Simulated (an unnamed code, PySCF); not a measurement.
# InH4: results and run times by method

InH4 has 5 atoms, and is taken here as neutral and with spin multiplicity 2. A run at the CCSDT(Q)/def2-TZVPD level (92 basis functions) finished in 7.0 s in the unnamed code, on one NVIDIA H100 GPU and 2 threads of an AMD EPYC 7R13 (Zen 3).

Neighbour distances: In–H 1.79 Å. Single points, computed with the unnamed code. Settings: unrestricted; core potential.

| Method | Basis | Energy (hartree) | Correlation energy (hartree) | Wall time | Hardware | Notes |
| --- | --- | --- | --- | --- | --- | --- |
| PBE | def2-SVPD (64 functions) | −192.36865 | – | 1.5 s | 1 thread, Arm Neoverse V2 |  |
| revPBE | def2-SVPD (64 functions) | −192.43242 | – | 1.5 s | 1 thread, Arm Neoverse V2 |  |
| r²SCAN | def2-SVPD (64 functions) | −192.44676 | – | 3.4 s | 1 thread, Arm Neoverse V2 |  |
| HF | def2-SVPD (64 functions) | −191.36193 | – | 0.75 s | 1 thread, Arm Neoverse V2 |  |
| B3LYP | def2-SVPD (64 functions) | −192.45155 | – | 2.1 s | 1 thread, Arm Neoverse V2 |  |
| PBE0 | def2-SVPD (64 functions) | −192.36819 | – | 1.7 s | 1 thread, Arm Neoverse V2 |  |
| ωB97M-V | def2-SVPD (64 functions) | −192.29233 | – | 7.5 s | 1 thread, Arm Neoverse V2 |  |
| B2PLYP | def2-SVPD (64 functions) | −192.07102 | – | 2.3 s | 1 thread, Arm Neoverse V2 | 9 frozen orbitals |
| RPA@PBE | def2-SVPD (64 functions) | −191.56312 | −0.22787 | 2.4 s | 1 thread, Arm Neoverse V2 | 9 frozen orbitals |
| CCSD(T) | def2-SVPD (64 functions) | −191.48352 | −0.12159 | 1.8 s | 1 thread, Arm Neoverse V2 | 9 frozen orbitals |
| CCSD(T) | def2-TZVPD (92 functions) | −191.49959 | −0.12776 | 21 s | 1 thread, AMD EPYC 7R13 (Zen 3) | 9 frozen orbitals; also forces |
| CCSDT(Q) | def2-SVPD (64 functions) | −191.48454 | −0.12261 | 33 s | 1 thread, Arm Neoverse V2 | 9 frozen orbitals |
| CCSDT(Q) | def2-TZVPD (92 functions) | −191.50063 | −0.12880 | 7.0 s | 1 × NVIDIA H100 + 2 threads, AMD EPYC 7R13 (Zen 3) | 9 frozen orbitals |

No ratio to PBE/def2-SVPD is drawn for the higher levels, because of different hardware or settings or searches for a lower state. CCSDT(Q)/def2-TZVPD lies 1.04 millihartree below CCSD(T)/def2-TZVPD.

Another geometry was used too. Neighbour distances: In–H 1.40 Å. Single points, run with PySCF 2.14.0. Settings: STO-3G (31 functions); unrestricted. Each one ran with 1 thread of an Intel Xeon Platinum 8488C (Sapphire Rapids).

| Method | Energy (hartree) | Correlation energy (hartree) | Notes |
| --- | --- | --- | --- |
| PBE | −5686.45922 | – |  |
| r²SCAN | −5687.23984 | – |  |
| PBE0 | −5686.76441 | – |  |
| B2PLYP | −5686.54114 | – | 18 frozen orbitals |
| MP2 | −5684.96189 | −0.05345 | 18 frozen orbitals |
| CISD | −5684.98338 | −0.07494 | 18 frozen orbitals |
| CCSD(T) | −5684.98766 | −0.07922 | 18 frozen orbitals |
| CCSDT | −5684.98808 | −0.07964 | 18 frozen orbitals |

CCSDT lies 0.42 millihartree below CCSD(T).

The CCSDT(Q)/def2-TZVPD run was launched with `dft run in.yaml --threads 2 --pin off --events-out ev --progress --plain --max-ram 24576MiB --backend cuda --devices 0, --max-vram 18GiB`.

Times are wall-clock times, each measured once on a shared host, where other jobs can slow it. Other jobs may have used the GPU too. The unnamed code was a development build of December 2026, and later builds may differ in speed. Unless noted, its times include a search for a lower state from other starts. The results hold for the settings shown, and need not be converged.
